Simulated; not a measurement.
How long does CCSD(T) take for GeSi2H5F?

GeSi2H5F (SMILES F[SiH]1[SiH2][GeH2]1) has 9 atoms, and is taken here as neutral and with spin multiplicity 1. A run at the CCSD(T)/def2-TZVPP level (233 basis functions) took 1.8 min, on 4 threads of an Arm Neoverse V1. Every run below took under five minutes.

Neighbour distances include: Ge–Si 2.36 to 2.42 Å, Si–Si 2.30 Å, Si–F 1.60 Å, Ge–H 1.53 Å. Single points, run with an electronic-structure code. Each one ran with 4 threads of an Arm Neoverse V1.

Method      Basis                       Energy (hartree)  Correlation energy (hartree)  HOMO–LUMO gap (eV)  Dipole (D)  Wall time  Notes
LDA         def2-TZVPP (233 functions)  −2752.78356       –                             3.64                –           1.2 s
BLYP-D4     def2-TZVPP (233 functions)  −2758.97301       –                             3.76                –           1.9 s
B97M-V      def2-TZVPP (233 functions)  −2758.35738       –                             4.06                –           8.5 s
r²SCAN-D4   def2-TZVPP (233 functions)  −2758.82456       –                             4.10                1.14        4.6 s      also forces
HSE06-D4    def2-TZVPP (233 functions)  −2758.31213       –                             4.73                –           3.4 s
PBE0-D4     def2-TZVPP (233 functions)  −2758.32956       –                             5.49                –           3.2 s
r²SCAN0-D4  def2-TZVPP (233 functions)  −2758.78391       –                             5.72                –           5.5 s
PBE-QIDH    def2-TZVPP (233 functions)  −2757.80921       –                             –                   –           5.5 s      20 frozen orbitals
MP2         def2-QZVPP (436 functions)  −2756.77986       −1.05351                      –                   –           19 s       20 frozen orbitals
RPA@PBE     def2-TZVPP (233 functions)  −2756.83099       −1.24461                      –                   –           4.3 s      20 frozen orbitals
CCSD(T)     def2-TZVPP (233 functions)  −2756.47722       −0.81513                      –                   –           1.8 min    20 frozen orbitals

On like hardware and at like settings, PBE-QIDH/def2-TZVPP took about 4.6 times as long as LDA/def2-TZVPP, RPA@PBE/def2-TZVPP about 3.5 times and CCSD(T)/def2-TZVPP about 92 times. No ratio to LDA/def2-TZVPP is drawn for r²SCAN-D4/def2-TZVPP or MP2/def2-QZVPP, since the runs differ in settings.

The CCSD(T)/def2-TZVPP run was launched with:
    dft run in.yaml --threads 4 --pin off --events-out ev --progress --plain --max-ram 10444MiB

Times are wall-clock times, each measured once on a shared host, where other jobs can slow it. The times of the program are those of a development build of December 2026. Unless noted, its times include a search for a lower state from other starts. Results belong to these settings; their convergence is not shown here.
